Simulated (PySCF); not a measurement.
# Timings for NbO2Cl2: LC-ωPBE and B3LYP

NbO2Cl2 has 5 atoms, and is taken here with a charge of −2 and with spin multiplicity 2. A run at the B3LYP-D3(BJ)/ma-def2-SVP level (115 basis functions) finished in 1.8 min in PySCF, on 1 thread of an Arm Neoverse V1. Every run below took under five minutes.

Neighbour distances: Nb–Cl 2.41 to 2.42 Å, Nb–O 1.75 Å. Single points, computed with PySCF 2.14.0 (with in-house routines). Settings: unrestricted; density fitting; core potential. Each one ran with 1 thread of an Arm Neoverse V1.
- B3LYP-D3(BJ) (ma-def2-SVP, 115 functions): 1.8 min; energy −1127.75010 hartree
- LC-ωPBE (def2-SVP, 95 functions): 75 s; energy −1127.25258 hartree

No cost ratio is given, since the runs differ in settings. The highest filled level lies above zero in at least one run, where the extra charge is then held only by the finite basis.

Each time is the wall time of a single run on a shared host, where other jobs can slow it. The results hold for the settings shown, and need not be converged.
